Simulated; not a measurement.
# How long does B3LYP take for GeSiH4BrF2?

GeSiH4BrF2 has 9 atoms, and is taken here with a charge of −1 and with spin multiplicity 1. A run at the B3LYP-D4/def2-SVPD level (181 basis functions) took 30 s, on 1 thread of an Arm Neoverse N1. Every run below took under a minute.

Neighbour distances: Ge–Si 2.39 Å, Si–F 1.64 Å, Ge–H 1.54 Å, Si–H 1.48 Å. No bond of normal length joins GeSiH4F2 and Br, which come within 2.92 Å. Single point with forces, run with an electronic-structure code. Settings: def2-SVPD (181 functions). B3LYP-D4 took 30 s on 1 thread of an Arm Neoverse N1. Result: energy −5142.26256 hartree.

Another geometry was used too. Neighbour distances: Ge–Si 2.40 Å, Si–F 1.61 Å, Ge–H 1.53 Å, Si–H 1.47 Å. No bond of normal length joins GeSiH4F2 and Br, which come within 3.50 Å. Single point with forces, computed with an electronic-structure code. Settings: def2-SVPD (181 functions). HF took 20 s on 1 thread of an Arm Neoverse N1. Result: energy −5137.30640 hartree.

The B3LYP-D4 run was launched with `dft run input.yaml --threads 1 --pin off --max-ram 2560MiB --backend cpu --events-out ev --progress --plain --runs-dir out`.

Times are wall-clock times, each measured once on a shared host, where other jobs can slow it. The program was a development build of December 2026, and later builds may differ in speed. Unless noted, its times include a search for a lower state from other starts. Results belong to these settings; their convergence is not shown here.
